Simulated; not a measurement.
# What PBE and CCSD(T) cost for C2H3GaN

C2H3GaN has 7 atoms, and is taken here as neutral and with spin multiplicity 2. A run at the CCSD(T)/def2-SVP level (89 basis functions) took 35 s, on 1 thread of an Arm Neoverse V1.

Neighbour distances include: Ga–C 1.88 Å, C–N 1.25 Å, C–C 1.28 Å, Ga–H 1.56 Å. Single points, computed with an electronic-structure code. Settings: def2-SVP (89 functions); unrestricted. Each one ran with 1 thread of an Arm Neoverse V1.

| Method | Energy (hartree) | Correlation energy (hartree) | Wall time | Notes |
| --- | --- | --- | --- | --- |
| PBE | −2056.70860 | – | 3.3 s |  |
| r²SCAN | −2057.08229 | – | 8.7 s |  |
| HF | −2054.73800 | – | 2.6 s |  |
| B3LYP | −2057.21568 | – | 5.7 s |  |
| PBE0-D4 | −2056.75482 | – | 6.0 s |  |
| ωB97M-V | −2057.00093 | – | 23 s |  |
| MP2 | −2055.32128 | −0.58328 | 4.2 s | 12 frozen orbitals |
| CCSD(T) | −2055.37674 | −0.63874 | 35 s | 12 frozen orbitals |

No ratio to PBE is drawn for the higher levels, because of different settings or searches for a lower state. ⟨S²⟩ of the unrestricted determinant reaches 0.92, against 0.75 for a pure spin state. MP2 gives 91 % of the correlation energy of CCSD(T).

The CCSD(T) run was launched with `dft run in.yaml --threads 1 --pin off --max-ram 3480MiB --events-out events.jsonl --progress --plain --runs-dir runs`.

Each time is the wall time of a single run on a host shared with other jobs, which makes it rough. The program was a development build of December 2026, and later builds may differ in speed. Unless noted, its times include a search for a lower state from other starts. Results belong to these settings; their convergence is not shown here.
